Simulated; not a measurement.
# AlSiHO2 at 3 levels of theory: results, times and hardware

AlSiHO2 (SMILES O=[SiH][O][Al]) has 5 atoms, and is taken here as neutral and with spin multiplicity 1. A run at the CCSD(T)/def2-TZVPP level (160 basis functions) finished in 42 s, on 1 thread of an Arm Neoverse V1. Every run below took under a minute.

Neighbour distances: Si–O 1.53 to 1.62 Å, Al–O 1.74 Å, Si–H 1.48 Å. Single points, computed with an electronic-structure code. Hardware for each run: 1 thread of an Arm Neoverse V1.
- PBE0 (def2-TZVPD, 175 functions; also forces): 7.2 s; energy −682.75868 hartree, HOMO–LUMO gap 5.59 eV, dipole 4.46 D
- CCSD(T) (def2-TZVPP, 160 functions; 12 frozen orbitals): 42 s; energy −682.02647 hartree, correlation energy −0.67404 hartree

No cost ratio is given, since the runs differ in settings.

Another geometry was used too. Neighbour distances: Si–O 1.50 to 1.62 Å, Al–O 1.69 Å, Si–H 1.44 Å. Single point, run with an electronic-structure code. Settings: def2-SVP (69 functions); no search from other starts. r²SCAN-D4 took 1.7 s on 1 thread of an Arm Neoverse V1. Result: energy −682.63801 hartree.

The CCSD(T)/def2-TZVPP run was launched with `dft run input.yaml --threads 1 --pin off --max-ram 2610MiB --events-out events.jsonl --progress --plain --runs-dir runs`.

Times are wall-clock times, each measured once on a shared host, where other jobs can slow it. The times of the program are those of a development build of December 2026. Unless noted, its times include a search for a lower state from other starts. The results hold for the settings shown, and need not be converged.
